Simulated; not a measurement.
# What PBE and r²SCAN cost for SrPt2Si2

The system is a crystal of composition SrPt2Si2. A run at the r²SCAN level (5 atoms, 10×10×10 k mesh) took 2.6 min, on 1 thread of an Intel Xeon Platinum 8488C (Sapphire Rapids). Every run below took under five minutes.

Cell: 5 atoms, space group I4/mmm, edges of 5.975, 5.975 and 4.334 Å, angles of 68.7°, 68.7° and 42.5°, 19.27 Å³ per atom. Single points with forces, stress, bands on a path, DOS, Bader charges, populations and fields on a grid, run with an electronic-structure code. Settings: a 10×10×10 k mesh; no spin polarisation. Hardware for each run: 1 thread of an Intel Xeon Platinum 8488C (Sapphire Rapids).
- PBE (plane waves to 420 eV with PAW): 1.8 min; no gap, pressure 0.0 GPa, largest force 0.000 eV/Å
- r²SCAN (plane waves to 500 eV with PAW): 2.6 min; no gap, pressure −2.3 GPa, largest force 0.184 eV/Å

No ratio is drawn from the two times, since the runs differ in settings.

The r²SCAN run was launched with `dft run input.yaml --threads 1 --pin off --max-ram 2560MiB --backend cpu --events-out ev --progress --plain --runs-dir out`.

Each time is the wall time of a single run on a shared host, where other jobs can slow it. The program was a development build of December 2026, and later builds may differ in speed. The results hold for the settings shown, and need not be converged.
